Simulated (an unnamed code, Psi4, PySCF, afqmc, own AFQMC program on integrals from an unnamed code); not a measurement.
The cost of calculations on C2

C2 (SMILES [C]#[C]) has 2 atoms, and is taken here as neutral and with spin multiplicity 1. A run at the CCSD(T)/aug-cc-pVTZ level (92 basis functions) finished in 6.6 s in the unnamed code, on 1 thread of an Arm Neoverse V1.

Neighbour distances: C–C 1.25 Å. Single points, run with the unnamed code. Hardware for each run: 1 thread of an Arm Neoverse V1.

Method    Basis                       Energy (hartree)  Correlation energy (hartree)  HOMO–LUMO gap (eV)  Wall time  Notes
BLYP      aug-cc-pVTZ (92 functions)  −75.90708         –                             –                   3.0 s
PBE       aug-cc-pVTZ (92 functions)  −75.82028         –                             –                   2.4 s
r²SCAN    aug-cc-pVTZ (92 functions)  −75.85974         –                             0.22                4.5 s
HF        aug-cc-pVTZ (92 functions)  −75.43919         –                             9.99                2.2 s
HSE06     aug-cc-pVTZ (92 functions)  −75.79755         –                             1.49                2.5 s
PBE0      aug-cc-pVTZ (92 functions)  −75.80122         –                             2.29                2.2 s
ωB97M-V   aug-cc-pVTZ (92 functions)  −75.87582         –                             6.90                64 s
B2PLYP    aug-cc-pVTZ (92 functions)  −75.84295         –                             –                   9.6 s      2 frozen orbitals
MP2       aug-cc-pVTZ (92 functions)  −75.65425         −0.21506                      –                   3.6 s      2 frozen orbitals
RPA@PBE0  aug-cc-pVTZ (92 functions)  −75.85677         −0.46675                      –                   4.8 s      2 frozen orbitals
CCSD(T)   aug-cc-pVTZ (92 functions)  −75.70853         −0.26934                      –                   6.6 s      2 frozen orbitals
CCSDT     6-31G (18 functions)        −75.51922         −0.15253                      –                   0.86 s     2 frozen orbitals
CCSDT(Q)  6-31G (18 functions)        −75.51958         −0.15290                      –                   1.1 s      2 frozen orbitals
full CI   6-31G (18 functions)        −75.64096         –                             –                   9.0 s      2 frozen orbitals

No ratio to PBE/aug-cc-pVTZ is drawn for the higher levels, because of different settings or searches for a lower state. MP2/aug-cc-pVTZ gives 80 % of the correlation energy of CCSD(T)/aug-cc-pVTZ.

Neighbour distances: C–C 1.25 Å. Single point, computed with PySCF 2.14.0. Settings: 6-311G** (36 functions); sfX2C; density fitting with cc-pvdz-jkfit. G₀W₀@revTPSS result: HOMO–LUMO gap 9.23 eV.

The GW gap is that between quasiparticle levels.

Another geometry was used too. No bond of normal length joins C and C, which come within 4.14 Å. The geometry need not be a minimum. Single point, run with afqmc (an in-house AFQMC program). Settings: 6-31G (18 functions); unrestricted; 8 correlated electrons; integrals made beforehand. AFQMC/HF (phaseless, with the HF trial state; statistical error 0.57 millihartree) result: energy −75.42507 hartree.

Neighbour distances: C–C 1.25 Å. Single points, computed with Psi4 1.11. Settings: aug-cc-pVTZ (92 functions). Hardware for each run: 1 thread of an Intel Xeon at 2.5 GHz (Skylake/Cascade Lake).

Method   Energy (hartree)  Correlation energy (hartree)  HOMO–LUMO gap (eV)  Notes
r²SCAN   −75.85974         –                             0.22                also forces
HF       −75.40175         –                             9.28
ωB97M-V  −75.87580         –                             6.88
B2PLYP   −75.86691         –                             –                   2 frozen orbitals; density fitting for correlation
MP2      −75.76052         −0.35877                      –                   2 frozen orbitals
MP3      −75.72248         −0.32073                      –                   2 frozen orbitals
CCSD(T)  −75.78635         −0.38460                      –                   2 frozen orbitals

MP2 gives 93 % of the correlation energy of CCSD(T).

The CCSD(T)/aug-cc-pVTZ (unnamed code) run was launched with:
    dft run molecule.yaml --threads 1 --pin off --max-ram 3480MiB --events-out events.jsonl --progress --plain --runs-dir runs

Times are wall-clock times, each measured once on a shared host, where other jobs can slow it. The unnamed code was a development build of December 2026, and later builds may differ in speed. Unless noted, its times include a search for a lower state from other starts. Results belong to these settings; their convergence is not shown here.
